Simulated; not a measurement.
The cost of calculations on CSSb

CSSb (SMILES [C-]#[Sb]=[S]) has 3 atoms, and is taken here with a charge of −1 and with spin multiplicity 1. A run at the r²SCAN-D4/def2-SVPD level (79 basis functions) finished in 1.7 s, on 1 thread of an Arm Neoverse V2.

Neighbour distances: Sb–S 2.35 Å, C–Sb 1.91 Å. Single points, computed with an electronic-structure code. Each one ran with 1 thread of an Arm Neoverse V2.

Method     Basis                     Energy (hartree)  Wall time  Notes
r²SCAN-D4  def2-SVPD (79 functions)  −676.35990        1.7 s      no search from other starts; core potential
HF         STO-3G (41 functions)     −6681.56295       0.54 s

No cost ratio is given, since the runs differ in settings.

The r²SCAN-D4/def2-SVPD run was launched with:
    dft run input.yaml --threads 1 --pin off --max-ram 2610MiB --events-out events.jsonl --progress --plain --runs-dir runs

Times are wall-clock times, each measured once on a shared host, where other jobs can slow it. The program was a development build of December 2026, and later builds may differ in speed. Unless noted, its times include a search for a lower state from other starts. The results hold for the settings shown, and need not be converged.
